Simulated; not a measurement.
CH5BN2O at 11 levels of theory: results, times and hardware

CH5BN2O has 10 atoms, and is taken here as neutral and with spin multiplicity 1. A run at the CCSD(T)/def2-TZVPP level (225 basis functions) needed 3.1 min, on 2 threads of an Arm Neoverse V2.

Neighbour distances include: C–O 1.43 Å, B–O 1.40 Å, C–N 1.46 Å, B–N 1.40 to 1.44 Å. Single points, run with an electronic-structure code. Hardware for each run: 2 threads of an Arm Neoverse V2.

Method     Basis                       Energy (hartree)  Correlation energy (hartree)  HOMO–LUMO gap (eV)  Dipole (D)  Wall time  Notes
BLYP-D4    def2-TZVPP (225 functions)  −250.81914        –                             5.54                –           3.2 s
revPBE-D4  def2-TZVPP (225 functions)  −250.82629        –                             5.68                –           2.9 s
B97M-V     def2-TZVPP (225 functions)  −250.85440        –                             6.29                –           13 s
r²SCAN-D4  def2-TZVPP (225 functions)  −250.74756        –                             6.78                1.98        7.5 s      also forces
HSE06-D4   def2-TZVPP (225 functions)  −250.58952        –                             7.14                –           4.0 s
LC-ωPBE    def2-TZVPP (225 functions)  −250.72919        –                             12.67               –           3.5 s
PBE0-D4    def2-TZVPP (225 functions)  −250.60268        –                             7.90                –           3.8 s
PBE-QIDH   def2-TZVPP (225 functions)  −250.56180        –                             –                   –           7.5 s      5 frozen orbitals
MP2        def2-QZVPP (435 functions)  −250.40739        −0.97535                      –                   –           32 s       5 frozen orbitals
RPA@PBE    def2-TZVPP (225 functions)  −250.80190        −1.43347                      –                   –           7.0 s      5 frozen orbitals
CCSD(T)    def2-TZVPP (225 functions)  −250.39074        −0.97067                      –                   –           3.1 min    5 frozen orbitals

At the same numerical settings on the same kind of machine, PBE-QIDH/def2-TZVPP took about 2.4 times as long as BLYP-D4/def2-TZVPP, RPA@PBE/def2-TZVPP about 2.2 times and CCSD(T)/def2-TZVPP about 58 times. No ratio to BLYP-D4/def2-TZVPP is drawn for r²SCAN-D4/def2-TZVPP or MP2/def2-QZVPP, since the runs differ in settings.

The CCSD(T)/def2-TZVPP run was launched with:
    dft run in.yaml --threads 2 --pin off --events-out ev --progress --plain --max-ram 4352MiB

Each time is the wall time of a single run on a host shared with other jobs, which makes it rough. The program was a development build of December 2026, and later builds may differ in speed. Unless noted, its times include a search for a lower state from other starts. The results hold for the settings shown, and need not be converged.
